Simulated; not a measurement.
# Timings for BSiNH4F3: HF and r²SCAN

BSiNH4F3 (SMILES [NH3+][SiH](F)B(F)F) has 10 atoms, and is taken here with a charge of +1 and with spin multiplicity 1. A run at the r²SCAN-D4/def2-SVP level (108 basis functions) took 1.8 s, on 2 threads of an Intel Xeon Platinum 8375C (Ice Lake).

Neighbour distances include: Si–F 1.60 Å, Si–N 1.94 Å, B–Si 2.00 Å, B–F 1.30 to 1.31 Å. Single points, computed with an electronic-structure code. Hardware for each run: 2 threads of an Intel Xeon Platinum 8375C (Ice Lake).

| Method | Basis | Energy (hartree) | HOMO–LUMO gap (eV) | Wall time | Notes |
| --- | --- | --- | --- | --- | --- |
| r²SCAN-D4 | def2-SVP (108 functions) | −670.37412 | 6.10 | 1.8 s | no search from other starts |
| HF | STO-3G (38 functions) | −660.17517 | – | 0.24 s |  |

No cost ratio is given, since the runs differ in settings.

The r²SCAN-D4/def2-SVP run was launched with `dft run input.yaml --threads 2 --pin off --max-ram 4350MiB --events-out events.jsonl --progress --plain --runs-dir runs`.

Each time is the wall time of a single run on a shared host, where other jobs can slow it. The times of the program are those of a development build of December 2026. Unless noted, its times include a search for a lower state from other starts. The results hold for the settings shown, and need not be converged.
